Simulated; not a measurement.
# The cost of calculations on CH5OSi

CH5OSi has 8 atoms, and is taken here with a charge of +1 and with spin multiplicity 1. A run at the CCSD(T)/def2-TZVPP level (174 basis functions) took 32 s, on 2 threads of an Intel Xeon Platinum 8259CL (Cascade Lake). Every run below took under a minute.

Neighbour distances include: Si–C 1.84 Å, C–O 1.38 Å, Si–H 1.47 Å, O–H 0.96 Å. Single points, computed with an electronic-structure code. Settings: def2-TZVPP (174 functions). Hardware for each run: 2 threads of an Intel Xeon Platinum 8259CL (Cascade Lake).

| Method | Energy (hartree) | Correlation energy (hartree) | HOMO–LUMO gap (eV) | Wall time | Notes |
| --- | --- | --- | --- | --- | --- |
| PBE-D4 | −405.25809 | – | – | 2.7 s |  |
| r²SCAN-D4 | −405.44926 | – | – | 4.3 s |  |
| B3LYP-D4 | −405.57455 | – | – | 3.8 s |  |
| PBE0-D4 | −405.29149 | – | 4.53 | 3.9 s |  |
| ωB97M-V | −405.47059 | – | – | 10 s |  |
| CCSD(T) | −404.87669 | −0.55921 | – | 32 s | 7 frozen orbitals |

On like hardware and at like settings, r²SCAN-D4 took about 1.6 times as long as PBE-D4, ωB97M-V about 3.8 times and CCSD(T) about 12 times.

The CCSD(T) run was launched with `dft run in.yaml --threads 2 --pin off --events-out ev --progress --plain --max-ram 4352MiB`.

Times are wall-clock times, each measured once on a shared host, where other jobs can slow it. The program was a development build of December 2026, and later builds may differ in speed. Unless noted, its times include a search for a lower state from other starts. Results belong to these settings; their convergence is not shown here.
